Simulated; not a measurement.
# Si2HOF at 2 levels of theory: results, times and hardware

Si2HOF (SMILES O=[Si+][SiH]F) has 5 atoms, and is taken here with a charge of +1 and with spin multiplicity 2. A run at the r²SCAN-D4/def2-SVP level (69 basis functions) needed 1.7 s, on 1 thread of an Intel Xeon 6975P-C (Granite Rapids).

Neighbour distances: Si–Si 2.28 Å, Si–F 1.59 Å, Si–O 1.49 Å, Si–H 1.45 Å. Single points, run with an electronic-structure code. Settings: unrestricted. Each one ran with 1 thread of an Intel Xeon 6975P-C (Granite Rapids).

| Method | Basis | Energy (hartree) | Wall time | Notes |
| --- | --- | --- | --- | --- |
| r²SCAN-D4 | def2-SVP (69 functions) | −753.86161 | 1.7 s | no search from other starts |
| HF | STO-3G (29 functions) | −743.40399 | 0.76 s |  |

No ratio is drawn from the two times, since the runs differ in settings. ⟨S²⟩ of the unrestricted determinant reaches 1.31, against 0.75 for a pure spin state.

The r²SCAN-D4/def2-SVP run was launched with `dft run input.yaml --threads 1 --pin off --max-ram 2610MiB --events-out events.jsonl --progress --plain --runs-dir runs`.

Each time is the wall time of a single run on a shared host, where other jobs can slow it. The program was a development build of December 2026, and later builds may differ in speed. Unless noted, its times include a search for a lower state from other starts. Results belong to these settings; their convergence is not shown here.
